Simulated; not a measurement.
# What PBE and CCSD(T) cost for YF

YF has 2 atoms, and is taken here with a charge of +1 and with spin multiplicity 2. A run at the CCSD(T)/def2-QZVPP level (138 basis functions) finished in 14 s, on one NVIDIA H100 GPU and 2 threads of an AMD EPYC 7R13 (Zen 3). Every run below took under a minute.

Neighbour distances: Y–F 1.93 Å. Single points, run with an electronic-structure code. Settings: unrestricted; core potential.

| Method | Basis | Energy (hartree) | Correlation energy (hartree) | Wall time | Hardware | Notes |
| --- | --- | --- | --- | --- | --- | --- |
| PBE-D4 | def2-TZVPP (87 functions) | −137.91246 | – | 11 s | 2 threads, AMD EPYC 7R13 (Zen 3) |  |
| r²SCAN-D4 | def2-TZVPP (87 functions) | −137.97628 | – | 10 s | 2 threads, AMD EPYC 7R13 (Zen 3) |  |
| B3LYP-D4 | def2-TZVPP (87 functions) | −138.01699 | – | 4.0 s | 2 threads, AMD EPYC 7R13 (Zen 3) |  |
| PBE0-D4 | def2-TZVPP (87 functions) | −137.89385 | – | 4.3 s | 2 threads, AMD EPYC 7R13 (Zen 3) |  |
| ωB97M-V | def2-TZVPP (87 functions) | −137.90232 | – | 16 s | 2 threads, AMD EPYC 7R13 (Zen 3) |  |
| B2PLYP | def2-TZVPP (87 functions) | −137.87357 | – | 9.0 s | 2 threads, AMD EPYC 7R13 (Zen 3) | 1 frozen orbital |
| CCSD(T) | def2-TZVPP (87 functions) | −137.68969 | −0.48013 | 9.0 s | 2 threads, AMD EPYC 7R13 (Zen 3) | 1 frozen orbital |
| CCSD(T) | def2-QZVPP (138 functions) | −137.77458 | −0.55681 | 14 s | 1 × NVIDIA H100 + 2 threads, AMD EPYC 7R13 (Zen 3) | 1 frozen orbital |

No ratio to PBE-D4/def2-TZVPP is drawn for the higher levels, because of different hardware or settings or searches for a lower state. A busy host probably lengthened the run of CCSD(T)/def2-QZVPP.

The CCSD(T)/def2-QZVPP run was launched with `dft run in.yaml --threads 2 --pin off --events-out ev --progress --plain --max-ram 32768MiB --backend cuda --devices 0, --max-vram 18GiB`.

Each time is the wall time of a single run on a host shared with other jobs, which makes it rough. Other jobs may have used the GPU too. The program was a development build of December 2026, and later builds may differ in speed. Unless noted, its times include a search for a lower state from other starts. Results belong to these settings; their convergence is not shown here.
